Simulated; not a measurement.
# How long does r²SCAN take for GeSi2NH7O?

GeSi2NH7O (SMILES [NH2][Ge][SiH2]O[SiH3]) has 12 atoms, and is taken here as neutral and with spin multiplicity 1. A run at the r²SCAN-D4/def2-SVP level (131 basis functions) needed 3.6 s, on 2 threads of an Arm Neoverse V2. Every run below took under ten seconds.

Neighbour distances include: Ge–Si 2.42 Å, Ge–N 1.81 Å, Si–O 1.60 to 1.65 Å, Si–H 1.46 to 1.48 Å. Single points, run with an electronic-structure code. Hardware for each run: 2 threads of an Arm Neoverse V2.
- r²SCAN-D4 (def2-SVP, 131 functions; no search from other starts): 3.6 s; energy −2789.55909 hartree, HOMO–LUMO gap 2.54 eV
- HF (STO-3G, 53 functions): 0.34 s; energy −2754.63631 hartree

No ratio is drawn from the two times, since the runs differ in settings.

The r²SCAN-D4/def2-SVP run was launched with `dft run input.yaml --threads 2 --pin off --max-ram 6090MiB --events-out events.jsonl --progress --plain --runs-dir runs`.

Each time is the wall time of a single run on a shared host, where other jobs can slow it. The program was a development build of December 2026, and later builds may differ in speed. Unless noted, its times include a search for a lower state from other starts. The results hold for the settings shown, and need not be converged.
